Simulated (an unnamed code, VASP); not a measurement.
# How long does G₀W₀@PBE take for SnO?

The system is a crystal of composition SnO. A run at the G₀W₀@PBE level (4 atoms, 2×1×2 k mesh) took 30 s in VASP, with 4 MPI ranks on an Intel Xeon Platinum 8559C (Emerald Rapids).

Cell: 4 atoms, space group Pmn2_1, edges of 3.355, 5.674 and 4.222 Å, angles of 90°, 20.09 Å³ per atom. Single points, run with VASP 6.6.1. Settings: no spin polarisation.

| Method | Basis | k mesh | Gap (eV) | Pressure (GPa) | Largest force (eV/Å) | Wall time | Hardware | Notes |
| --- | --- | --- | --- | --- | --- | --- | --- | --- |
| LDA | PAW (O, Sn_d), 520 eV | 6×4×4 | 1.60 | −5.2 | 0.647 | 40 s | 1 MPI rank, Intel Xeon 6975P-C (Granite Rapids) | also forces and stress |
| PBE | PAW (O, Sn_d), 520 eV | 6×4×4 | 1.65 | 0.5 | 0.060 | 64 s | 1 MPI rank, Intel Xeon Platinum 8259CL (Cascade Lake) | also forces and stress |
| r²SCAN | PAW (O, Sn_d), 520 eV | 6×4×4 | 1.95 | −2.6 | 0.512 | 2.0 min | 1 MPI rank, Intel Xeon 6975P-C (Granite Rapids) | also forces and stress |
| HSE06 | PAW (O, Sn_d), 520 eV | 4×2×4 | 2.61 | −3.2 | 0.652 | 25 min | 1 MPI rank, Intel Xeon | also forces and stress |
| PBE0 | PAW (O, Sn_d), 520 eV | 4×2×4 | 3.32 | −3.4 | 0.650 | 26 min | 1 MPI rank, AMD EPYC (Zen 5) | also forces and stress |
| G₀W₀@PBE | PAW (O_GW, Sn_d_GW), 500 eV | 2×1×2 | 2.68 | – | – | 30 s | 4 MPI ranks, Intel Xeon Platinum 8559C (Emerald Rapids) | 200 bands; screening to 100 eV; PRECFOCK = Fast |
| G₀W₀@PBE0 | PAW (O_GW, Sn_d_GW), 500 eV | 2×1×2 | 3.65 | – | – | 2.5 min | 4 MPI ranks, Intel Xeon Platinum 8559C (Emerald Rapids) | 200 bands; screening to 100 eV; PRECFOCK = Fast |
| QSGW₀@PBE | PAW (O_GW, Sn_d_GW), 500 eV | 2×1×2 | 3.08 | – | – | 3.0 min | 4 MPI ranks, Intel Xeon 6975P-C (Granite Rapids) | 200 bands; screening to 100 eV; 4 iterations; PRECFOCK = Fast |

No ratio to PBE is drawn for the higher levels, since the runs differ in hardware and settings. From PBE to r²SCAN the gap goes from 1.65 to 1.95 eV. The 2.68 eV of G₀W₀@PBE is a quasiparticle gap; its starting point has 2.15 eV. The times of r²SCAN, HSE06 and PBE0 include a first step with PBE, which took 24 s, 28 s and 18 s. Of the 3.0 min for QSGW₀@PBE, the GW step itself took 2.3 min. A busy host probably lengthened the run of QSGW₀@PBE.

The cell is the same as above. Single points, run with the unnamed code. Settings: no spin polarisation.

| Method | Basis | k mesh | Gap (eV) | Pressure (GPa) | Largest force (eV/Å) | Notes |
| --- | --- | --- | --- | --- | --- | --- |
| PBE | PAW, 420 eV | 6×4×4 | 1.66 | 0.3 | 0.118 | also forces and stress |
| r²SCAN | PAW, 500 eV | 6×4×4 | 1.96 | −3.1 | 0.639 | also forces and stress |
| PBE0 | PAW, 420 eV | 6×4×4 | 3.03 | −3.4 | 0.774 | also forces, stress, bands on a path and fields on a grid |
| G₀W₀@PBE | PAW, 500 eV | 4×3×3 | 2.49 | – | – | 502 empty bands; screening to 300 eV; contour deformation |

No ratio to PBE is drawn for r²SCAN, PBE0 or G₀W₀@PBE, since the runs differ in hardware and settings. From PBE to PBE0 the gap goes from 1.66 to 3.03 eV. The 2.49 eV of G₀W₀@PBE is a quasiparticle gap; its starting point has 1.74 eV.

The starting cell is the same as above. Relaxations of cell and atoms, computed with the unnamed code. Further output: fields on a grid. Settings: an 8×6×6 k mesh; no spin polarisation.

| Method | Basis | Relaxed volume (Å³/atom) | Gap (eV) |
| --- | --- | --- | --- |
| PBE | PAW (an earlier set), 420 eV | 18.97 | 0.51 |
| r²SCAN+rVV10 | PAW (an earlier set), 500 eV | 19.02 | 1.69 |

Each step of the G₀W₀@PBE (VASP) run was launched with `mpirun -np 4 vasp_std > vasp.out`.

Times are wall-clock times, each measured once on a shared host, where other jobs can slow it. The unnamed code was a development build of December 2026. Gaps are read on the k mesh, which can miss the band edges. The 2×1×2 mesh is coarse, and a denser one would cost more. Results belong to these settings; their convergence is not shown here.
